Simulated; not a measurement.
Timings for Pb2O3: LDA, CCSD(T) and more

Pb2O3 has 5 atoms, and is taken here as neutral and with spin multiplicity 1. A run at the CCSD(T)/def2-TZVPP level (193 basis functions) needed 1.9 min, on 4 threads of an Arm Neoverse V2, building on an earlier run.

Neighbour distances: Pb–Pb 3.24 Å, Pb–O 1.95 to 2.16 Å. Single points, run with an electronic-structure code. Settings: no search from other starts; core potential; started from an earlier run. Each run used 4 threads of an Arm Neoverse V2.

Method     Basis                       Energy (hartree)  Correlation energy (hartree)  HOMO–LUMO gap (eV)  Wall time  Notes
LDA        def2-TZVP (193 functions)   −609.40558        –                             1.90                0.90 s
BLYP-D4    def2-TZVP (193 functions)   −611.46381        –                             1.98                1.6 s
r²SCAN-D4  def2-TZVP (193 functions)   −611.56986        –                             2.38                2.9 s
BHLYP-D4   def2-TZVP (193 functions)   −611.10357        –                             6.74                2.5 s
PBE0-D4    def2-TZVP (193 functions)   −611.23938        –                             4.39                2.6 s
MP2        def2-TZVP (193 functions)   −609.79994        −1.55541                      –                   3.4 s      11 frozen orbitals
CCSD(T)    def2-TZVPP (193 functions)  −609.77612        −1.53159                      –                   1.9 min    11 frozen orbitals

No ratio to LDA/def2-TZVP is drawn for the higher levels, because of different settings or a start from an earlier run.

The CCSD(T)/def2-TZVPP run was launched with:
    dft run in.yaml --threads 4 --pin off --events-out ev --progress --plain --max-ram 4787MiB

Times are wall-clock times, each measured once on a host shared with other jobs, which makes it rough. The times of the program are those of a development build of December 2026. The results hold for the settings shown, and need not be converged.
